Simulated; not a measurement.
# B3As2N: results and run times by method

The system is a crystal of composition B3As2N. A run at the HSE06 level (6 atoms, 6×6×6 k mesh) took 6.6 min, on 4 threads of an Intel Xeon at 2.5 GHz (Skylake/Cascade Lake).

Cell: 6 atoms, space group Imm2, edges of 5.412 Å, angles of 146.3°, 60° and 131.9°, 10.82 Å³ per atom. Single points with forces, stress and bands on a path, run with an electronic-structure code. Settings: no spin polarisation. Each one ran with 4 threads of an Intel Xeon at 2.5 GHz (Skylake/Cascade Lake).
- PBE (plane waves to 420 eV with PAW; 10×10×10 mesh): 16 s; gap 0.24 eV, pressure 2.2 GPa, largest force 0.214 eV/Å
- r²SCAN (plane waves to 500 eV with PAW; 10×10×10 mesh): 30 s; gap 0.41 eV, pressure 0.0 GPa, largest force 0.001 eV/Å
- HSE06 (plane waves to 420 eV with PAW; 6×6×6 mesh): 6.6 min; gap 0.94 eV, pressure −2.1 GPa, largest force 0.237 eV/Å
- PBE0 (plane waves to 420 eV with PAW; 6×6×6 mesh): 8.5 min; gap 1.62 eV, pressure −2.1 GPa, largest force 0.228 eV/Å

No ratio to PBE is drawn for r²SCAN, HSE06 or PBE0, since the runs differ in settings.

Starting cell: 6 atoms, space group Imm2, edges of 5.435 Å, angles of 146.3°, 60° and 131.9°, 10.95 Å³ per atom. Relaxation of cell and atoms, run with an electronic-structure code. Settings: plane waves to 500 eV with PAW; a 10×10×10 k mesh; no spin polarisation. r²SCAN took 1.9 min on 4 threads of an Intel Xeon at 2.5 GHz (Skylake/Cascade Lake). Result: relaxed volume 10.82 Å³/atom, gap 0.41 eV.

The HSE06 run was launched with `dft run input.yaml --threads 4 --pin off --max-ram 6451MiB --backend cpu --events-out ev --progress --plain --runs-dir out`.

Times are wall-clock times, each measured once on a shared host, where other jobs can slow it. The program was a development build of December 2026, and later builds may differ in speed. Gaps are read on the k mesh, which can miss the band edges. Results belong to these settings; their convergence is not shown here.
